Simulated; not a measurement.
# The cost of calculations on TiPt

The system is a crystal of composition TiPt. A run at the r²SCAN level (2 atoms, 20×20×14 k mesh) needed 2.5 min, on 1 thread of an Intel Xeon at 2.5 GHz (Skylake/Cascade Lake). Every run below took under five minutes.

Cell: 2 atoms, space group P4/mmm, edges of 2.823, 2.823 and 3.897 Å, angles of 90°, 15.53 Å³ per atom. Single points with forces, stress, bands on a path, DOS, Bader charges, populations and fields on a grid, computed with an electronic-structure code. Settings: a 20×20×14 k mesh; no spin polarisation. Each run used 1 thread of an Intel Xeon at 2.5 GHz (Skylake/Cascade Lake).

| Method | Basis | Gap (eV) | Pressure (GPa) | Wall time |
| --- | --- | --- | --- | --- |
| PBE | PAW, 420 eV | none | 0.0 | 81 s |
| PBEsol | PAW, 420 eV | none | −7.5 | 97 s |
| r²SCAN | PAW, 500 eV | none | −3.7 | 2.5 min |

No ratio to PBE is drawn for r²SCAN, since the runs differ in settings.

The r²SCAN run was launched with `dft run input.yaml --threads 1 --pin off --max-ram 2560MiB --backend cpu --events-out ev --progress --plain --runs-dir out`.

Times are wall-clock times, each measured once on a shared host, where other jobs can slow it. The program was a development build of December 2026, and later builds may differ in speed. Results belong to these settings; their convergence is not shown here.
